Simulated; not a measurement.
# How long does CCSD(T) take for C4HFS?

C4HFS (SMILES FC1=C=C=CS1) has 7 atoms, and is taken here as neutral and with spin multiplicity 1. A run at the CCSD(T)/def2-TZVPP level (211 basis functions) needed 2.6 min, on 2 threads of an Arm Neoverse V1.

Neighbour distances: C–S 1.75 to 1.76 Å, C–F 1.32 Å, C–C 1.28 to 1.35 Å, C–H 1.08 Å. Single points, run with an electronic-structure code. Hardware for each run: 2 threads of an Arm Neoverse V1.

| Method | Basis | Energy (hartree) | Correlation energy (hartree) | HOMO–LUMO gap (eV) | Dipole (D) | Wall time | Notes |
| --- | --- | --- | --- | --- | --- | --- | --- |
| LDA | def2-TZVPP (211 functions) | −647.60505 | – | 1.56 | – | 1.8 s |  |
| BLYP-D4 | def2-TZVPP (211 functions) | −650.94567 | – | 1.51 | – | 3.1 s |  |
| B97M-V | def2-TZVPP (211 functions) | −650.84887 | – | 1.87 | – | 12 s |  |
| r²SCAN-D4 | def2-TZVPP (211 functions) | −650.82644 | – | 1.77 | 2.55 | 7.0 s | also forces |
| CAM-B3LYP-D4 | def2-TZVPP (211 functions) | −650.87898 | – | 6.01 | – | 5.5 s |  |
| HSE06-D4 | def2-TZVPP (211 functions) | −650.54672 | – | 2.78 | – | 4.9 s |  |
| PBE0-D4 | def2-TZVPP (211 functions) | −650.56613 | – | 3.56 | – | 4.4 s |  |
| PBE-QIDH | def2-TZVPP (211 functions) | −650.42695 | – | – | – | 7.5 s | 10 frozen orbitals |
| MP2 | def2-QZVPP (385 functions) | −650.04652 | −1.11857 | – | – | 38 s | 10 frozen orbitals |
| RPA@PBE | def2-TZVPP (211 functions) | −650.43525 | −1.59597 | – | – | 7.5 s | 10 frozen orbitals |
| CCSD(T) | def2-TZVPP (211 functions) | −650.01598 | −1.10967 | – | – | 2.6 min | 10 frozen orbitals |

At the same numerical settings on the same kind of machine, PBE-QIDH/def2-TZVPP took about 4.2 times as long as LDA/def2-TZVPP, RPA@PBE/def2-TZVPP about 4.2 times and CCSD(T)/def2-TZVPP about 86 times. No ratio to LDA/def2-TZVPP is drawn for r²SCAN-D4/def2-TZVPP or MP2/def2-QZVPP, since the runs differ in settings.

The CCSD(T)/def2-TZVPP run was launched with `dft run in.yaml --threads 2 --pin off --events-out ev --progress --plain --max-ram 4352MiB`.

Each time is the wall time of a single run on a host shared with other jobs, which makes it rough. The program was a development build of December 2026, and later builds may differ in speed. Unless noted, its times include a search for a lower state from other starts. Results belong to these settings; their convergence is not shown here.
